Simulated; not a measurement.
# How long does CCSD(T) take for Si2H4O2?

Si2H4O2 (SMILES O[Si]O[SiH3]) has 8 atoms, and is taken here as neutral and with spin multiplicity 1. A run at the CCSD(T)/def2-QZVPP level (374 basis functions) needed 14 s, on one NVIDIA H100 GPU and 2 threads of an AMD EPYC 7R13 (Zen 3). Every run below took under a minute.

Neighbour distances: Si–O 1.64 to 1.66 Å, Si–H 1.48 to 1.49 Å, O–H 0.96 Å. Single points, run with an electronic-structure code.

| Method | Basis | Energy (hartree) | Correlation energy (hartree) | HOMO–LUMO gap (eV) | Dipole (D) | Wall time | Hardware | Notes |
| --- | --- | --- | --- | --- | --- | --- | --- | --- |
| LDA | def2-TZVPP (202 functions) | −728.61756 | – | 3.93 | – | 1.7 s | 2 threads, AMD EPYC 7R13 (Zen 3) |  |
| revPBE-D4 | def2-TZVPP (202 functions) | −731.86935 | – | 3.99 | – | 2.1 s | 2 threads, AMD EPYC 7R13 (Zen 3) |  |
| B97M-V | def2-TZVPP (202 functions) | −731.83610 | – | 4.41 | – | 7.0 s | 2 threads, AMD EPYC 7R13 (Zen 3) |  |
| r²SCAN-D4 | def2-TZVPP (202 functions) | −731.90217 | – | 4.29 | 1.63 | 4.6 s | 2 threads, AMD EPYC 7R13 (Zen 3) | also forces |
| HF | cc-pVTZ-DK (184 functions) | −731.42842 | – | – | – | 9.5 s | 2 threads, AMD EPYC 7R13 (Zen 3) | scalar-relativistic |
| HSE06-D4 | def2-TZVPP (202 functions) | −731.60461 | – | 5.16 | – | 3.9 s | 2 threads, AMD EPYC 7R13 (Zen 3) |  |
| PBE0-D4 | def2-TZVPP (202 functions) | −731.62479 | – | 5.94 | – | 3.2 s | 2 threads, AMD EPYC 7R13 (Zen 3) |  |
| r²SCAN0-D4 | def2-TZVPP (202 functions) | −731.87151 | – | 6.14 | – | 4.3 s | 2 threads, AMD EPYC 7R13 (Zen 3) |  |
| B2PLYP | def2-TZVPP (202 functions) | −731.69957 | – | – | – | 5.5 s | 2 threads, AMD EPYC 7R13 (Zen 3) | 12 frozen orbitals |
| RPA@PBE | def2-TZVPP (202 functions) | −731.22098 | −1.15068 | – | – | 4.5 s | 2 threads, AMD EPYC 7R13 (Zen 3) | 12 frozen orbitals |
| CCSD(T) | def2-TZVPP (202 functions) | −730.88609 | −0.75792 | – | – | 3.0 s | 1 × NVIDIA H100 + 2 threads, AMD EPYC 7R13 (Zen 3) | 12 frozen orbitals |
| CCSD(T) | def2-QZVPP (374 functions) | −730.96459 | −0.81009 | – | – | 14 s | 1 × NVIDIA H100 + 2 threads, AMD EPYC 7R13 (Zen 3) | 12 frozen orbitals |

With matching settings and hardware, RPA@PBE/def2-TZVPP took about as long as r²SCAN0-D4/def2-TZVPP. No ratio to r²SCAN0-D4/def2-TZVPP is drawn for B2PLYP/def2-TZVPP, CCSD(T)/def2-TZVPP or CCSD(T)/def2-QZVPP, because of different hardware or settings or possibly different loads on the hosts.

The CCSD(T)/def2-QZVPP run was launched with `dft run in.yaml --threads 2 --pin off --events-out ev --progress --plain --max-ram 22528MiB --backend cuda --devices 0, --max-vram 18GiB`.

Times are wall-clock times, each measured once on a host shared with other jobs, which makes it rough. Other jobs may have used the GPU too. The times of the program are those of a development build of December 2026. Unless noted, its times include a search for a lower state from other starts. The results hold for the settings shown, and need not be converged.
